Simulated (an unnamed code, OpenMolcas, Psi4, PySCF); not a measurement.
# InNH3Cl at 12 levels of theory: results, times and hardware

InNH3Cl has 6 atoms, and is taken here with a charge of +1 and with spin multiplicity 2. A run at the CCSD(T)/def2-SVPD level (103 basis functions) took 2.6 min in the unnamed code, on 1 thread of an Intel Xeon Platinum 8259CL (Cascade Lake).

Neighbour distances: In–Cl 2.34 Å, In–N 2.00 Å, In–H 1.69 Å, N–H 1.01 Å. Single points, run with the unnamed code. Settings: def2-SVPD (103 functions); unrestricted; core potential. Each run used 1 thread of an Intel Xeon Platinum 8259CL (Cascade Lake).

| Method | Energy (hartree) | Correlation energy (hartree) | Wall time | Notes |
| --- | --- | --- | --- | --- |
| BLYP | −706.34240 | – | 23 s |  |
| PBE | −706.15187 | – | 22 s |  |
| r²SCAN | −706.41806 | – | 35 s |  |
| HF | −704.47150 | – | 18 s |  |
| B3LYP | −706.48551 | – | 32 s |  |
| PBE0 | −706.18683 | – | 29 s |  |
| ωB97M-V | −706.29783 | – | 2.0 min |  |
| B2PLYP | −705.92902 | – | 28 s | 10 frozen orbitals |
| MP2 | −704.84340 | −0.37191 | 20 s | 10 frozen orbitals |
| CCSD(T) | −704.89482 | −0.42333 | 2.6 min | 10 frozen orbitals |

No ratio to PBE is drawn for the higher levels, because of different settings or searches for a lower state. MP2 gives 88 % of the correlation energy of CCSD(T).

The geometry is the same as above. Single points, computed with Psi4 1.11. Settings: def2-SVPD (103 functions); unrestricted; core potential.

| Method | Energy (hartree) | Correlation energy (hartree) | Notes |
| --- | --- | --- | --- |
| PBE | −706.15187 | – |  |
| r²SCAN | −706.41816 | – |  |
| HF | −704.40651 | – |  |
| M06-2X | −706.28864 | – | also forces |
| MP2 | −704.80819 | −0.40168 | 10 frozen orbitals |
| MP3 | −704.83536 | −0.42884 | 10 frozen orbitals |

No ratio to PBE is drawn for the higher levels, since the runs differ in hardware and settings.

The geometry is the same as above. Single points, computed with PySCF 2.14.0. Settings: def2-SVPD (103 functions); unrestricted; core potential. Each run used 1 thread of an Arm Neoverse V2.

| Method | Energy (hartree) | Notes |
| --- | --- | --- |
| BLYP | −706.34240 |  |
| r²SCAN | −706.41805 |  |
| B3LYP | −706.48551 |  |
| B2PLYP | −705.92903 | 10 frozen orbitals |

The geometry is the same as above. Single points, run with OpenMolcas 26.06. Settings: def2-SVPD (103 functions); unrestricted; core potential. Each run used 1 thread of an AMD EPYC 7R43 (Zen 3).

| Method | Energy (hartree) |
| --- | --- |
| PBE | −706.15187 |
| r²SCAN | −706.41796 |
| HF | −704.47150 |
| PBE0 | −706.18683 |

No ratio to PBE is drawn for r²SCAN or PBE0, because of possibly different loads on the hosts.

The CCSD(T) run was launched with `dft run molecule.yaml --threads 1 --pin off --max-ram 3480MiB --events-out events.jsonl --progress --plain --runs-dir runs`.

Times are wall-clock times, each measured once on a host shared with other jobs, which makes it rough. The unnamed code was a development build of December 2026, and later builds may differ in speed. Unless noted, its times include a search for a lower state from other starts. The results hold for the settings shown, and need not be converged.
